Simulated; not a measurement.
# What PBE and B3LYP cost for C4H7NOS

C4H7NOS (SMILES Cc1cncs1.O) has 14 atoms, and is taken here as neutral and with spin multiplicity 1. A geometry optimisation at the B3LYP-D4/def2-TZVP level (265 basis functions) needed 3.8 min, on 4 threads of an Intel Xeon at 2.5 GHz (Skylake/Cascade Lake). Every run below took under five minutes.

Neighbour distances at the start include: C–S 1.75 Å, C–N 1.31 to 1.37 Å, C–C 1.38 to 1.50 Å, O–H 0.98 to 0.99 Å. No bond of normal length joins C4H5NS and H2O, which come within 1.96 Å. Geometry optimisations, computed with an electronic-structure code.
- PBE-D4 (def2-SVP, 137 functions): 18 s on 4 threads of an Arm Neoverse V2; energy −683.96163 hartree, dipole 3.66 D
- r²SCAN-D4 (def2-TZVP, 265 functions): 3.3 min on 4 threads of an Intel Xeon at 2.5 GHz (Skylake/Cascade Lake); energy −684.74952 hartree, dipole 3.94 D
- HF (6-31G*, 123 functions): 19 s on 4 threads of an Arm Neoverse V2; energy −682.34785 hartree, dipole 3.40 D
- B3LYP-D4 (def2-TZVP, 265 functions): 3.8 min on 4 threads of an Intel Xeon at 2.5 GHz (Skylake/Cascade Lake); energy −684.97297 hartree, dipole 4.33 D
- PBE0-D4 (def2-TZVP, 265 functions): 1.7 min on 4 threads of an Arm Neoverse V2; energy −684.47377 hartree, dipole 4.33 D

No ratio to PBE-D4/def2-SVP is drawn for r²SCAN-D4/def2-TZVP, B3LYP-D4/def2-TZVP or PBE0-D4/def2-TZVP, since the runs differ in hardware or settings.

The B3LYP-D4/def2-TZVP run was launched with `dft run input.yaml --threads 4 --pin off --max-ram 10240MiB --backend cpu --events-out ev --progress --plain --runs-dir out`.

Times are wall-clock times, each measured once on a shared host, where other jobs can slow it. The times of the program are those of a development build of December 2026. Unless noted, its times include a search for a lower state from other starts. The results hold for the settings shown, and need not be converged.
